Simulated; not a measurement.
What r²SCAN and B3LYP cost for C2H9BClN

C2H9BClN has 14 atoms, and is taken here as neutral and with spin multiplicity 1. A geometry optimisation at the B3LYP/def2-SVP level (119 basis functions) finished in 33 s, on 4 threads of an Arm Neoverse V2. Every run below took under a minute.

Neighbour distances at the start include: B–N 1.48 Å, B–C 1.58 Å, Cl–H 1.34 Å, N–H 1.01 Å. No bond of normal length joins C2H8BN and HCl, which come within 2.25 Å. Geometry optimisation, computed with an electronic-structure code. Settings: def2-SVP (119 functions). B3LYP took 33 s on 4 threads of an Arm Neoverse V2. Result: energy −621.26587 hartree, dipole 2.67 D.

Neighbour distances at the start include: B–N 1.48 Å, B–C 1.57 Å, Cl–H 1.34 Å, N–H 1.01 Å. No bond of normal length joins C2H8BN and HCl, which come within 2.25 Å. Geometry optimisation, computed with an electronic-structure code. Settings: def2-SVP (119 functions). r²SCAN took 24 s on 4 threads of an Arm Neoverse V2. Result: energy −621.10951 hartree, dipole 2.93 D.

The B3LYP run was launched with:
    dft run input.yaml --threads 4 --pin off --max-ram 5120MiB --backend cpu --events-out ev --progress --plain --runs-dir out

Times are wall-clock times, each measured once on a host shared with other jobs, which makes it rough. The times of the program are those of a development build of December 2026. Unless noted, its times include a search for a lower state from other starts. The results hold for the settings shown, and need not be converged.
